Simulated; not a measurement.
# The cost of calculations on GaSiH2SF2

GaSiH2SF2 (SMILES F[Si](F)[S][GaH2]) has 7 atoms, and is taken here as neutral and with spin multiplicity 2. A run at the CCSD(T)/def2-SVP level (106 basis functions) took 44 s, on 2 threads of an Arm Neoverse V2. Every run below took under a minute.

Neighbour distances: Ga–S 2.33 Å, Si–S 2.08 Å, Si–F 1.62 to 1.70 Å, Ga–H 1.55 Å. Single points, run with an electronic-structure code. Settings: unrestricted. Each run used 2 threads of an Arm Neoverse V2.
- PBE0 (def2-TZVPD, 241 functions; also forces): 23 s; energy −2812.97391 hartree, dipole 1.39 D
- MP2 (def2-TZVPP, 222 functions; 21 frozen orbitals): 12 s; energy −2811.01319 hartree, correlation energy −0.99649 hartree
- CCSD(T) (def2-SVP, 106 functions; 21 frozen orbitals): 44 s; energy −2810.08817 hartree, correlation energy −0.82652 hartree

No ratio to PBE0/def2-TZVPD is drawn for MP2/def2-TZVPP or CCSD(T)/def2-SVP, since the runs differ in settings.

The CCSD(T)/def2-SVP run was launched with `dft run input.yaml --threads 2 --pin off --max-ram 4350MiB --events-out events.jsonl --progress --plain --runs-dir runs`.

Each time is the wall time of a single run on a shared host, where other jobs can slow it. The times of the program are those of a development build of December 2026. Unless noted, its times include a search for a lower state from other starts. The results hold for the settings shown, and need not be converged.
